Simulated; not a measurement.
# C3H10OSSi2: results and run times by method

C3H10OSSi2 (SMILES C=C(C)S[SiH2]O[SiH3]) has 17 atoms, and is taken here as neutral and with spin multiplicity 1. A run at the r²SCAN-D4/def2-SVP level (160 basis functions) needed 2.5 s, on 4 threads of an Arm Neoverse V1.

Neighbour distances include: Si–S 2.15 Å, C–S 1.79 Å, Si–O 1.61 to 1.63 Å, C–C 1.32 to 1.49 Å. Single points, run with an electronic-structure code. Each one ran with 4 threads of an Arm Neoverse V1.
- r²SCAN-D4 (def2-SVP, 160 functions; no search from other starts): 2.5 s; energy −1172.16355 hartree
- HF (STO-3G, 57 functions): 0.26 s; energy −1156.28711 hartree

No cost ratio is given, since the runs differ in settings.

The r²SCAN-D4/def2-SVP run was launched with `dft run input.yaml --threads 4 --pin off --max-ram 7830MiB --events-out events.jsonl --progress --plain --runs-dir runs`.

Times are wall-clock times, each measured once on a shared host, where other jobs can slow it. The program was a development build of December 2026, and later builds may differ in speed. Unless noted, its times include a search for a lower state from other starts. Results belong to these settings; their convergence is not shown here.
